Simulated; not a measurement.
How long does CCSD(T) take for CH5BFNO?

CH5BFNO has 10 atoms, and is taken here as neutral and with spin multiplicity 1. A run at the CCSD(T)/def2-TZVPP level (225 basis functions) needed 87 s, on 4 threads of an Arm Neoverse V1. Every run below took under five minutes.

Neighbour distances include: B–F 1.35 Å, C–O 1.41 Å, B–O 1.36 Å, B–N 1.40 Å. The geometry need not be a minimum. Single points, computed with an electronic-structure code. Each one ran with 4 threads of an Arm Neoverse V1.

Method     Basis                       Energy (hartree)  Correlation energy (hartree)  HOMO–LUMO gap (eV)  Wall time  Notes
LDA        def2-TZVPP (225 functions)  −293.78380        –                             –                   0.85 s
PBE-D4     def2-TZVPP (225 functions)  −295.72743        –                             –                   1.4 s
B97M-V     def2-TZVPP (225 functions)  −296.00645        –                             –                   6.0 s
r²SCAN-D4  def2-TZVPP (225 functions)  −295.91493        –                             –                   2.8 s
HF         STO-3G (30 functions)       −290.46100        –                             –                   0.10 s
B3LYP-D4   def2-TZVPP (225 functions)  −296.08335        –                             –                   1.6 s
PBE0-D4    def2-TZVPP (225 functions)  −295.74390        –                             8.61                1.8 s
ωB97M-V    def2-TZVPP (225 functions)  −295.96411        –                             –                   5.5 s
PBE-QIDH   def2-TZVPP (225 functions)  −295.70353        –                             –                   3.6 s      5 frozen orbitals
MP2        def2-QZVPP (435 functions)  −295.55808        −1.03993                      –                   13 s       5 frozen orbitals
RPA@PBE    def2-TZVPP (225 functions)  −295.96319        −1.51258                      –                   3.6 s      5 frozen orbitals
CCSD(T)    def2-TZVPP (225 functions)  −295.52730        −1.02310                      –                   87 s       5 frozen orbitals

On like hardware and at like settings, PBE-QIDH/def2-TZVPP took about 2.6 times as long as PBE-D4/def2-TZVPP, RPA@PBE/def2-TZVPP about 2.7 times and CCSD(T)/def2-TZVPP about 64 times. No ratio to PBE-D4/def2-TZVPP is drawn for MP2/def2-QZVPP, since the runs differ in settings.

The CCSD(T)/def2-TZVPP run was launched with:
    dft run in.yaml --threads 4 --pin off --events-out ev --progress --plain --max-ram 9574MiB

Times are wall-clock times, each measured once on a shared host, where other jobs can slow it. The program was a development build of December 2026, and later builds may differ in speed. Unless noted, its times include a search for a lower state from other starts. Results belong to these settings; their convergence is not shown here.
